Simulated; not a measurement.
# Timings for C10H9ClOs: PBE, CCSD(T) and more

C10H9ClOs has 21 atoms, and is taken here with a charge of +1 and with spin multiplicity 2. A run at the CCSD(T)/def2-SVP level (235 basis functions) needed 57 s, on one NVIDIA H100 GPU and 2 threads of an AMD EPYC 7R13 (Zen 3), building on an earlier run.

Neighbour distances: Os–C 2.20 to 2.24 Å, C–Cl 1.71 Å, C–C 1.43 to 1.46 Å, C–H 1.10 Å. Single points, run with an electronic-structure code. Settings: unrestricted; no search from other starts; core potential; started from an earlier run. Each one ran with one NVIDIA H100 GPU and 2 threads of an AMD EPYC 7R13 (Zen 3).

| Method | Basis | Energy (hartree) | Correlation energy (hartree) | Wall time | Notes |
| --- | --- | --- | --- | --- | --- |
| PBE-D4 | def2-TZVP (441 functions) | −936.70915 | – | 7.0 s | density fitting |
| r²SCAN-D4 | def2-TZVP (441 functions) | −937.11856 | – | 14 s | density fitting; also forces |
| PBE0-D4 | def2-TZVP (441 functions) | −936.72212 | – | 8.5 s | density fitting |
| MP2 | def2-TZVP (441 functions) | −935.45171 | −2.25087 | 9.0 s | 15 frozen orbitals |
| RPA@PBE | def2-TZVP (441 functions) | −936.43328 | −3.37748 | 13 s | 15 frozen orbitals |
| CCSD(T) | def2-SVP (235 functions) | −934.57095 | −1.97391 | 57 s | 15 frozen orbitals |

No ratio to PBE-D4/def2-TZVP is drawn for the higher levels, because of different settings or a start from an earlier run.

The CCSD(T)/def2-SVP run was launched with `dft run in.yaml --threads 2 --pin off --events-out ev --progress --plain --max-ram 32768MiB --backend cuda --devices 0, --max-vram 18GiB`.

Times are wall-clock times, each measured once on a host shared with other jobs, which makes it rough. Other jobs may have used the GPU too. The program was a development build of December 2026, and later builds may differ in speed. The results hold for the settings shown, and need not be converged.
